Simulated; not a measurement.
# The cost of calculations on InSiH4SOBr

InSiH4SOBr (SMILES [SiH3][O][In]([SH])[Br]) has 9 atoms, and is taken here as neutral and with spin multiplicity 1. A run at the CCSD(T)/def2-TZVPP level (269 basis functions) took 11 s, on one NVIDIA H100 GPU and 2 threads of an AMD EPYC 7R13 (Zen 3). Every run below took under a minute.

Neighbour distances include: In–Br 2.44 Å, In–S 2.36 Å, In–O 1.97 Å, Si–O 1.63 Å. Single points, computed with an electronic-structure code. Settings: core potential. Each one ran with 4 threads of an Arm Neoverse V2.

| Method | Basis | Energy (hartree) | Correlation energy (hartree) | HOMO–LUMO gap (eV) | Dipole (D) | Wall time | Notes |
| --- | --- | --- | --- | --- | --- | --- | --- |
| LDA | def2-TZVPP (269 functions) | −3522.83931 | – | 3.50 | – | 1.6 s |  |
| revPBE-D4 | def2-TZVPP (269 functions) | −3529.49284 | – | 3.72 | – | 2.6 s |  |
| B97M-V | def2-TZVPP (269 functions) | −3529.15282 | – | 4.18 | – | 12 s |  |
| r²SCAN-D4 | def2-TZVPP (269 functions) | −3529.77963 | – | 4.17 | 1.25 | 7.0 s | also forces |
| CAM-B3LYP-D4 | def2-TZVPP (269 functions) | −3529.91544 | – | 8.04 | – | 6.0 s |  |
| HSE06-D4 | def2-TZVPP (269 functions) | −3529.16017 | – | 5.00 | – | 6.0 s |  |
| PBE0-D4 | def2-TZVPP (269 functions) | −3529.17472 | – | 5.77 | – | 5.5 s |  |
| PBE-QIDH | def2-TZVPP (269 functions) | −3528.47872 | – | – | – | 8.0 s | 24 frozen orbitals |
| MP2 | def2-TZVPP (269 functions) | −3526.59353 | −1.08801 | – | – | 5.0 s | 24 frozen orbitals |
| RPA@PBE | def2-TZVPP (269 functions) | −3527.11687 | −1.69759 | – | – | 7.5 s | 24 frozen orbitals |
| CCSD(T) | def2-SVP (128 functions) | −3525.62490 | −0.78859 | – | – | 14 s | 24 frozen orbitals |

At the same numerical settings on the same kind of machine, PBE-QIDH/def2-TZVPP took about 5.0 times as long as LDA/def2-TZVPP, MP2/def2-TZVPP about 3.1 times and RPA@PBE/def2-TZVPP about 4.7 times. No ratio to LDA/def2-TZVPP is drawn for r²SCAN-D4/def2-TZVPP or CCSD(T)/def2-SVP, since the runs differ in settings.

Another geometry was used too. Neighbour distances include: In–Br 2.44 Å, In–S 2.35 Å, In–O 1.97 Å, Si–O 1.64 Å. Single points, run with an electronic-structure code. Settings: core potential.

| Method | Basis | Energy (hartree) | Correlation energy (hartree) | HOMO–LUMO gap (eV) | Dipole (D) | Wall time | Hardware | Notes |
| --- | --- | --- | --- | --- | --- | --- | --- | --- |
| PBE-D4 | def2-TZVPP (269 functions) | −3529.02351 | – | 3.68 | 1.38 | 5.5 s | 2 threads, AMD EPYC 7R13 (Zen 3) | also forces |
| MP2 | def2-QZVPP (488 functions) | −3527.22177 | −1.63964 | – | – | 10 s | 1 × NVIDIA H100 + 2 threads, AMD EPYC 7R13 (Zen 3) | 24 frozen orbitals |
| CCSD(T) | def2-TZVPP (269 functions) | −3526.66819 | −1.16146 | – | – | 11 s | 1 × NVIDIA H100 + 2 threads, AMD EPYC 7R13 (Zen 3) | 24 frozen orbitals |

No ratio to PBE-D4/def2-TZVPP is drawn for MP2/def2-QZVPP or CCSD(T)/def2-TZVPP, since the runs differ in hardware and settings.

Neighbour distances at the start include: In–Br 2.48 Å, In–S 2.41 Å, In–O 1.97 Å, Si–O 1.62 Å. Geometry optimisation, run with an electronic-structure code. Settings: def2-TZVP (227 functions); core potential. PBE0-D4 took 49 s on one NVIDIA H100 GPU and 2 threads of an AMD EPYC 7R13 (Zen 3). Result: energy −3529.17390 hartree, dipole 1.34 D.

The CCSD(T)/def2-TZVPP run was launched with `dft run in.yaml --threads 2 --pin off --events-out ev --progress --plain --max-ram 32768MiB --backend cuda --devices 0, --max-vram 18GiB`.

Times are wall-clock times, each measured once on a host shared with other jobs, which makes it rough. Other jobs may have used the GPU too. The times of the program are those of a development build of December 2026. Unless noted, its times include a search for a lower state from other starts. The results hold for the settings shown, and need not be converged.
